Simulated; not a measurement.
C4H7BBrCl at 2 levels of theory: results, times and hardware

C4H7BBrCl (SMILES C=C(CC)B(Cl)Br) has 14 atoms, and is taken here as neutral and with spin multiplicity 3, which need not be its ground state. A run at the PBE0/def2-SVPD level (224 basis functions) took 15 s, on 4 threads of an Arm Neoverse V1. Every run below took under a minute.

Neighbour distances include: B–Br 1.93 Å, B–Cl 1.76 Å, C–C 1.35 to 1.53 Å, B–C 1.55 Å. Single point, run with an electronic-structure code. Settings: def2-SVPD (224 functions); unrestricted. PBE0 took 15 s on 4 threads of an Arm Neoverse V1. Result: energy −3214.55163 hartree.

Another geometry was used too. Neighbour distances include: B–Br 1.89 Å, B–Cl 1.72 Å, C–C 1.34 to 1.53 Å, B–C 1.56 Å. Single point, computed with an electronic-structure code. Settings: def2-SVP (155 functions); unrestricted; no search from other starts. r²SCAN-D4 took 5.7 s on 4 threads of an Arm Neoverse V1. Result: energy −3215.05876 hartree.

The PBE0/def2-SVPD run was launched with:
    dft run input.yaml --threads 4 --pin off --max-ram 7830MiB --events-out events.jsonl --progress --plain --runs-dir runs

Times are wall-clock times, each measured once on a shared host, where other jobs can slow it. The times of the program are those of a development build of December 2026. Unless noted, its times include a search for a lower state from other starts. Results belong to these settings; their convergence is not shown here.
